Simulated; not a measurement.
How long does HSE06 take for Zn14AsO16?

The system is a supercell of composition Zn14AsO16 with a charge of −1 per cell. A run at the HSE06 level (31 atoms, 1×1×1 shifted k mesh) finished in 23 s, on 8 threads of an Intel Xeon Platinum 8488C (Sapphire Rapids), building on an earlier run. Every run below took under a minute.

Cell: 31 atoms, edges of 6.560, 6.560 and 10.588 Å, angles of 90°, 90° and 120°, 12.73 Å³ per atom. Single points with forces, computed with an electronic-structure code. Settings: a 1×1×1 shifted k mesh; no spin polarisation. Hardware for each run: 8 threads of an Intel Xeon Platinum 8488C (Sapphire Rapids).

Method  Basis                         Gap (eV)  Largest force (eV/Å)  Wall time  Notes
LDA     PAW (an earlier set), 420 eV  2.60      0.490                 2.4 s
PBE     PAW (an earlier set), 550 eV  2.68      0.021                 3.0 s
r²SCAN  PAW (an earlier set), 500 eV  3.07      0.703                 3.8 s
HSE06   PAW (an earlier set), 420 eV  4.15      1.080                 23 s       started from an earlier run; also populations and analysis of states

No ratio to PBE is drawn for r²SCAN or HSE06, since the runs differ in settings. From LDA to HSE06 the gap goes from 2.60 to 4.15 eV. At one k point in this cell, the results of HSE06 may be off.

The HSE06 run was launched with:
    dft run input.yaml --threads 8 --pin off --max-ram 19783MiB --backend cpu --events-out ev --progress --plain --runs-dir out

Times are wall-clock times, each measured once on a shared host, where other jobs can slow it. The times of the program are those of a development build of December 2026. Gaps lie between the cell's highest filled and lowest empty level on the k mesh. The 1×1×1 mesh is coarse, and a denser one would cost more. The results hold for the settings shown, and need not be converged.
